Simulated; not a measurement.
# Timings for BSi2NH7F: HF and r²SCAN

BSi2NH7F (SMILES F[SiH3].[H][Si-]=[NH+]B) has 12 atoms, and is taken here as neutral and with spin multiplicity 1. A run at the r²SCAN-D4/def2-SVP level (113 basis functions) needed 2.3 s, on 2 threads of an Arm Neoverse V2.

Neighbour distances include: Si–F 1.61 Å, Si–N 1.76 Å, B–N 1.40 Å, Si–H 1.45 to 1.49 Å. No bond of normal length joins BSiNH4 and SiH3F, which come within 2.79 Å. Single points, computed with an electronic-structure code. Each one ran with 2 threads of an Arm Neoverse V2.

| Method | Basis | Energy (hartree) | HOMO–LUMO gap (eV) | Wall time | Notes |
| --- | --- | --- | --- | --- | --- |
| r²SCAN-D4 | def2-SVP (113 functions) | −762.18109 | 2.42 | 2.3 s | no search from other starts |
| HF | STO-3G (40 functions) | −751.42524 | – | 0.16 s |  |

No cost ratio is given, since the runs differ in settings.

The r²SCAN-D4/def2-SVP run was launched with `dft run input.yaml --threads 2 --pin off --max-ram 4350MiB --events-out events.jsonl --progress --plain --runs-dir runs`.

Times are wall-clock times, each measured once on a shared host, where other jobs can slow it. The times of the program are those of a development build of December 2026. Unless noted, its times include a search for a lower state from other starts. The results hold for the settings shown, and need not be converged.
